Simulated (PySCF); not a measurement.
# What HSE06 and PBE0 cost for C7H5NO2

C7H5NO2 (SMILES CC1C(=O)C=C(C#N)C1=O) has 15 atoms, and is taken here as neutral and with spin multiplicity 1. A TDDFT calculation at the PBE0/def2-SVPD level (246 basis functions) finished in 48 s in PySCF, on 1 thread of an Arm Neoverse V1.

Neighbour distances: C–O 1.20 Å, C–N 1.15 Å, C–C 1.34 to 1.53 Å, C–H 1.08 to 1.10 Å. NMR calculation with field gradients and a triplet excitation, computed with PySCF 2.14.0 (with in-house routines). Settings: pcseg-1 (165 functions); density fitting. HSE06 took 54 s on 1 thread of an Intel Xeon Platinum 8488C (Sapphire Rapids). Result: mean C shielding 67.8 ppm, mean H shielding 29.05 ppm, HOMO–LUMO gap 3.58 eV.

Neighbour distances: C–O 1.20 Å, C–N 1.15 Å, C–C 1.34 to 1.53 Å, C–H 1.08 to 1.10 Å. TDDFT calculation with polarisability, run with PySCF 2.14.0 (with in-house routines). Settings: def2-SVPD (246 functions); density fitting. PBE0 (6 singlets and 2 triplets) took 48 s on 1 thread of an Arm Neoverse V1. Result: lowest singlet excitation 2.73 eV, HOMO–LUMO gap 4.33 eV.

Times are wall-clock times, each measured once on a host shared with other jobs, which makes it rough. Results belong to these settings; their convergence is not shown here.
